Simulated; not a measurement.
CH4FNO: results and run times by method

CH4FNO (SMILES [NH3+][C](O)F) has 8 atoms, and is taken here with a charge of +1 and with spin multiplicity 2. A run at the CCSD(T)/def2-SVP level (76 basis functions) finished in 19 s, on 1 thread of an Arm Neoverse V2. Every run below took under a minute.

Neighbour distances include: C–F 1.31 Å, C–O 1.31 Å, C–N 1.48 Å, O–H 0.97 Å. Single points, run with an electronic-structure code. Settings: unrestricted. Each one ran with 1 thread of an Arm Neoverse V2.

Method   Basis                       Energy (hartree)  Correlation energy (hartree)  Wall time  Notes
PBE0     def2-TZVPD (190 functions)  −269.83930        –                             12 s       also forces
MP2      def2-TZVPP (180 functions)  −269.60317        −0.82907                      6.3 s      4 frozen orbitals
CCSD(T)  def2-SVP (76 functions)     −269.13925        −0.69335                      19 s       4 frozen orbitals

No ratio to PBE0/def2-TZVPD is drawn for MP2/def2-TZVPP or CCSD(T)/def2-SVP, since the runs differ in settings.

Another geometry was used too. Neighbour distances include: C–F 1.34 Å, C–O 1.32 Å, C–N 1.48 Å, O–H 0.97 Å. Single point, run with an electronic-structure code. Settings: def2-SVP (76 functions); unrestricted; no search from other starts. r²SCAN-D4 took 3.9 s on 1 thread of an Arm Neoverse V2. Result: energy −269.66707 hartree.

The CCSD(T)/def2-SVP run was launched with:
    dft run input.yaml --threads 1 --pin off --max-ram 2610MiB --events-out events.jsonl --progress --plain --runs-dir runs

Times are wall-clock times, each measured once on a host shared with other jobs, which makes it rough. The program was a development build of December 2026, and later builds may differ in speed. Unless noted, its times include a search for a lower state from other starts. Results belong to these settings; their convergence is not shown here.
